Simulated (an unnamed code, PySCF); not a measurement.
# Timings for C3H4ClN3: r²SCAN and more

C3H4ClN3 (SMILES Cn1cc(Cl)nn1) has 11 atoms, and is taken here as neutral and with spin multiplicity 1.

Neighbour distances include: C–Cl 1.70 Å, N–N 1.28 to 1.32 Å, C–N 1.34 to 1.43 Å, C–C 1.38 Å. Single points, run with the unnamed code. Each run used 2 threads of an Intel Xeon at 2.7 GHz.
- r²SCAN-D4 (def2-SVP, 122 functions; no search from other starts): 2.7 s; energy −740.59852 hartree
- HF (STO-3G, 43 functions): 1.3 s; energy −730.28918 hartree

No cost ratio is given, since the runs differ in settings.

Another geometry was used too. Neighbour distances include: C–Cl 1.70 Å, N–N 1.28 to 1.32 Å, C–N 1.35 to 1.43 Å, C–C 1.38 Å. NMR calculation with field gradients, run with PySCF 2.14.0 (with in-house routines). Settings: pcSseg-1 (146 functions); density fitting; PBE0. Result: mean C shielding 82.7 ppm, mean H shielding 26.74 ppm, HOMO–LUMO gap 7.01 eV.

The r²SCAN-D4/def2-SVP run was launched with `dft run input.yaml --threads 2 --pin off --max-ram 4350MiB --events-out events.jsonl --progress --plain --runs-dir runs`.

Each time is the wall time of a single run on a shared host, where other jobs can slow it. The times of the unnamed code are those of a development build of December 2026. Unless noted, its times include a search for a lower state from other starts. Results belong to these settings; their convergence is not shown here.
